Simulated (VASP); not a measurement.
# How long does r²SCAN take for AlC53?

The system is a supercell of composition AlC53 with a charge of −1 per cell. A run at the r²SCAN level (54 atoms, 3×3×3 k mesh) took 28 min in VASP, with 1 MPI rank on an AMD EPYC 7R13 (Zen 3).

Cell: 54 atoms, edges of 7.566 Å, angles of 60°, 5.67 Å³ per atom. Single points with forces and stress, computed with VASP 6.6.1. Settings: a 3×3×3 k mesh; no spin polarisation.

| Method | Basis | Largest force (eV/Å) | Wall time | Hardware | Notes |
| --- | --- | --- | --- | --- | --- |
| PBE | PAW (Al, C), 520 eV | 0.028 | 4.0 min | 1 MPI rank, Intel Xeon Platinum 8488C (Sapphire Rapids) |  |
| r²SCAN | PAW (Al, C), 580 eV | 0.368 | 28 min | 1 MPI rank, AMD EPYC 7R13 (Zen 3) | also field gradients |

No ratio is drawn from the two times, since the runs differ in hardware and settings. The time of r²SCAN includes a first step with PBE, which took 7.0 min. A busy host probably lengthened the run of r²SCAN.

Each step of the r²SCAN run was launched with `mpirun -np 1 vasp_std > vasp.out`.

Times are wall-clock times, each measured once on a shared host, where other jobs can slow it. Results belong to these settings; their convergence is not shown here.
